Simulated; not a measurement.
# Timings for CH6BLiSi: PBE, CCSD(T) and more

CH6BLiSi has 10 atoms, and is taken here as neutral and with spin multiplicity 1. A run at the CCSD(T)/def2-TZVPP level (207 basis functions) needed 59 s, on 2 threads of an Arm Neoverse V2. Every run below took under five minutes.

Neighbour distances include: B–Si 1.89 Å, Li–Si 2.36 Å, B–C 1.58 Å, Li–B 2.17 Å. Single points, computed with an electronic-structure code. Settings: def2-TZVPP (207 functions). Hardware for each run: 2 threads of an Arm Neoverse V2.
- PBE-D4: 2.5 s; energy −363.31605 hartree
- r²SCAN-D4: 5.0 s; energy −363.51438 hartree
- B3LYP-D4: 3.0 s; energy −363.63874 hartree
- PBE0-D4: 3.2 s; energy −363.36298 hartree, HOMO–LUMO gap 3.91 eV
- ωB97M-V: 11 s; energy −363.50575 hartree
- CCSD(T) (7 frozen orbitals): 59 s; energy −362.96124 hartree, correlation energy −0.54109 hartree

At the same numerical settings on the same kind of machine, r²SCAN-D4 took about 2.0 times as long as PBE-D4, ωB97M-V about 4.2 times and CCSD(T) about 24 times.

The CCSD(T) run was launched with `dft run in.yaml --threads 2 --pin off --events-out ev --progress --plain --max-ram 4352MiB`.

Each time is the wall time of a single run on a shared host, where other jobs can slow it. The program was a development build of December 2026, and later builds may differ in speed. Unless noted, its times include a search for a lower state from other starts. Results belong to these settings; their convergence is not shown here.
